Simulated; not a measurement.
# What PBE and PBE0 cost for In12Sb11H32

In12Sb11H32 has 55 atoms, and is taken here as neutral and with spin multiplicity 2. A run at the PBE0-D4/def2-TZVP level (1342 basis functions) needed 58 s, on one NVIDIA H100 GPU and 11 threads of an AMD EPYC 7R13 (Zen 3). Every run below took under a minute.

Neighbour distances: In–Sb 2.78 to 2.92 Å, Sb–H 1.70 to 1.71 Å, In–H 1.73 to 1.75 Å. Single points, computed with an electronic-structure code. Settings: def2-TZVP (1342 functions); unrestricted; no search from other starts; density fitting; core potential. Hardware for each run: one NVIDIA H100 GPU and 11 threads of an AMD EPYC 7R13 (Zen 3).
- PBE-D4 (started from an earlier run): 25 s; energy −4944.07666 hartree
- PBE0-D4: 58 s; energy −4944.23162 hartree
- r²SCAN0-D4 (started from an earlier run): 58 s; energy −4945.25843 hartree

No ratio to PBE-D4 is drawn for PBE0-D4 or r²SCAN0-D4, because of different settings or a start from an earlier run.

The PBE0-D4 run was launched with `dft run in.yaml --threads 11 --pin off --events-out ev --progress --plain --max-ram 174080MiB --backend cuda --devices 0, --max-vram 75GiB`.

Times are wall-clock times, each measured once on a shared host, where other jobs can slow it. The times of the program are those of a development build of December 2026. The results hold for the settings shown, and need not be converged.
